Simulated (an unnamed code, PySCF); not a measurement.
# NbHOCl4 at 14 levels of theory: results, times and hardware

NbHOCl4 (SMILES [OH][Nb]([Cl])([Cl])([Cl])[Cl]) has 7 atoms, and is taken here as neutral and with spin multiplicity 1. A run at the CCSD(T)/def2-TZVPP level (269 basis functions) finished in 8.6 min in the unnamed code, on 4 threads of an Arm Neoverse V1.

Neighbour distances: Nb–Cl 2.28 to 2.33 Å, Nb–O 1.85 Å, O–H 0.96 Å. Single points, run with the unnamed code. Settings: core potential. Each run used 4 threads of an Arm Neoverse V1.

| Method | Basis | Energy (hartree) | Correlation energy (hartree) | HOMO–LUMO gap (eV) | Dipole (D) | Wall time | Notes |
| --- | --- | --- | --- | --- | --- | --- | --- |
| BLYP-D4 | def2-TZVPP (269 functions) | −1973.97513 | – | 3.36 | – | 3.9 s |  |
| revPBE-D4 | def2-TZVPP (269 functions) | −1973.70472 | – | 3.42 | – | 3.4 s |  |
| B97M-V | def2-TZVPP (269 functions) | −1973.50966 | – | 3.87 | – | 15 s |  |
| r²SCAN-D4 | def2-TZVPP (269 functions) | −1973.88223 | – | 3.75 | 3.49 | 9.0 s | also forces |
| HF | def2-TZVPD (273 functions) | −1970.14962 | – | – | 3.53 | 3.2 s | density fitting; also forces |
| HSE06-D4 | def2-TZVPP (269 functions) | −1973.26339 | – | 4.64 | – | 7.0 s |  |
| PBE0-D4 | def2-TZVPP (269 functions) | −1973.29813 | – | 5.41 | – | 7.0 s |  |
| r²SCANh-D4 | def2-TZVPP (269 functions) | −1973.84527 | – | 4.51 | – | 11 s |  |
| B2PLYP | def2-TZVPP (269 functions) | −1973.34106 | – | – | – | 10 s | 21 frozen orbitals |
| MP2 | def2-QZVPP (448 functions) | −1971.84129 | −1.62431 | – | – | 24 s | 21 frozen orbitals |
| RPA@PBE | def2-TZVPP (269 functions) | −1972.32570 | −2.27589 | – | – | 8.5 s | 21 frozen orbitals |
| CCSD(T) | def2-TZVPP (269 functions) | −1971.74021 | −1.58324 | – | – | 8.6 min | 21 frozen orbitals |

On like hardware and at like settings, B2PLYP/def2-TZVPP took about 2.6 times as long as BLYP-D4/def2-TZVPP, RPA@PBE/def2-TZVPP about 2.2 times and CCSD(T)/def2-TZVPP about 130 times. No ratio to BLYP-D4/def2-TZVPP is drawn for r²SCAN-D4/def2-TZVPP or MP2/def2-QZVPP, since the runs differ in settings.

Another geometry was used too. Neighbour distances: Nb–Cl 2.26 to 2.32 Å, Nb–O 1.86 Å, O–H 0.96 Å. Single points, run with PySCF 2.14.0. Settings: density fitting; core potential. Each run used 2 threads of an AMD EPYC 9R45 (Zen 5).

| Method | Basis | Energy (hartree) | Correlation energy (hartree) | HOMO–LUMO gap (eV) | Dipole (D) | Notes |
| --- | --- | --- | --- | --- | --- | --- |
| PBE-D4 | def2-TZVPP (269 functions) | −1973.20760 | – | 3.21 | 2.77 |  |
| r²SCAN-D4 | def2-TZVPP (269 functions) | −1973.88329 | – | 3.56 | 2.85 |  |
| B3LYP-D4 | def2-TZVPP (269 functions) | −1974.08028 | – | 4.78 | 2.79 |  |
| B2PLYP | def2-TZVPP (269 functions) | −1973.34153 | – | – | – | 21 frozen orbitals |
| MP2 | def2-TZVPP (269 functions) | −1971.63808 | −1.48141 | – | – | 21 frozen orbitals |
| CCSD(T) | def2-SVP (122 functions) | −1970.53448 | −1.12585 | – | – | 21 frozen orbitals |

The CCSD(T)/def2-TZVPP run was launched with `dft run in.yaml --threads 4 --pin off --events-out ev --progress --plain --max-ram 11315MiB`.

Each time is the wall time of a single run on a shared host, where other jobs can slow it. The unnamed code was a development build of December 2026, and later builds may differ in speed. Unless noted, its times include a search for a lower state from other starts. Results belong to these settings; their convergence is not shown here.
